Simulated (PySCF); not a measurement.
# How long does PBE0 take for C5H12N2Si?

C5H12N2Si (SMILES CCN1CC([SiH3])C=N1) has 20 atoms, and is taken here as neutral and with spin multiplicity 1. An NMR calculation at the PBE0/pcSseg-1 level (203 basis functions) took 31 s in PySCF, on 1 thread of an Arm Neoverse V2.

Neighbour distances include: Si–C 1.91 Å, N–N 1.36 Å, C–N 1.28 to 1.46 Å, C–C 1.51 to 1.54 Å. TDDFT calculation with polarisability, run with PySCF 2.14.0 (with in-house routines). Settings: def2-SVPD (260 functions); density fitting; continuum solvent, cyclohexane. CAM-B3LYP (6 singlets) took 60 s on 1 thread of an Arm Neoverse V2. Result: lowest singlet excitation 4.94 eV, HOMO–LUMO gap 8.05 eV.

The geometry is the same as above. NMR calculation, run with PySCF 2.14.0 (with in-house routines). Settings: pcSseg-1 (203 functions); density fitting; continuum solvent, dimethylsulfoxide. PBE0 took 31 s on 1 thread of an Arm Neoverse V2. Result: mean C shielding 128.0 ppm, mean H shielding 28.21 ppm, HOMO–LUMO gap 5.78 eV.

Times are wall-clock times, each measured once on a shared host, where other jobs can slow it. Results belong to these settings; their convergence is not shown here.
